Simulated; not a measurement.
# How long does CCSD(T) take for CH3NO?

CH3NO (SMILES N.[C-]#[O+]) has 6 atoms, and is taken here as neutral and with spin multiplicity 1. A run at the CCSD(T)/def2-TZVPPD level (165 basis functions) took 18 s, on 2 threads of an Arm Neoverse V2. Every run below took under a minute.

Neighbour distances: C–O 1.12 Å, N–H 1.01 Å. No bond of normal length joins NH3 and CO, which come within 3.12 Å. Single points, run with an electronic-structure code. Each run used 2 threads of an Arm Neoverse V2.

| Method | Basis | Energy (hartree) | Correlation energy (hartree) | HOMO–LUMO gap (eV) | Wall time | Notes |
| --- | --- | --- | --- | --- | --- | --- |
| PBE-D4 | def2-TZVPPD (165 functions) | −169.75016 | – | – | 1.0 s |  |
| revPBE-D4 | def2-TZVPPD (165 functions) | −169.90537 | – | – | 0.90 s |  |
| B97M-V | def2-TZVPPD (165 functions) | −169.91525 | – | – | 3.8 s |  |
| r²SCAN-D4 | def2-TZVPPD (165 functions) | −169.85063 | – | – | 1.7 s |  |
| HF | STO-3G (18 functions) | −166.67986 | – | – | 0.05 s |  |
| B3LYP-D4 | def2-TZVPPD (165 functions) | −169.95619 | – | – | 1.4 s |  |
| PBE0-D4 | def2-TZVPPD (165 functions) | −169.75117 | – | 7.58 | 1.1 s |  |
| ωB97M-V | def2-TZVPPD (165 functions) | −169.89378 | – | – | 3.6 s |  |
| B2PLYP | def2-TZVPPD (165 functions) | −169.82887 | – | – | 2.4 s | 3 frozen orbitals |
| MP2 | def2-QZVPPD (291 functions) | −169.64763 | −0.63230 | – | 6.0 s | 3 frozen orbitals |
| CCSD(T) | def2-TZVPPD (165 functions) | −169.64030 | −0.63225 | – | 18 s | 3 frozen orbitals |

With matching settings and hardware, ωB97M-V/def2-TZVPPD took about 3.6 times as long as PBE-D4/def2-TZVPPD, B2PLYP/def2-TZVPPD about 2.4 times and CCSD(T)/def2-TZVPPD about 18 times. No ratio to PBE-D4/def2-TZVPPD is drawn for MP2/def2-QZVPPD, since the runs differ in settings.

The CCSD(T)/def2-TZVPPD run was launched with `dft run in.yaml --threads 2 --pin off --events-out ev --progress --plain --max-ram 5222MiB`.

Times are wall-clock times, each measured once on a host shared with other jobs, which makes it rough. The times of the program are those of a development build of December 2026. Unless noted, its times include a search for a lower state from other starts. The results hold for the settings shown, and need not be converged.
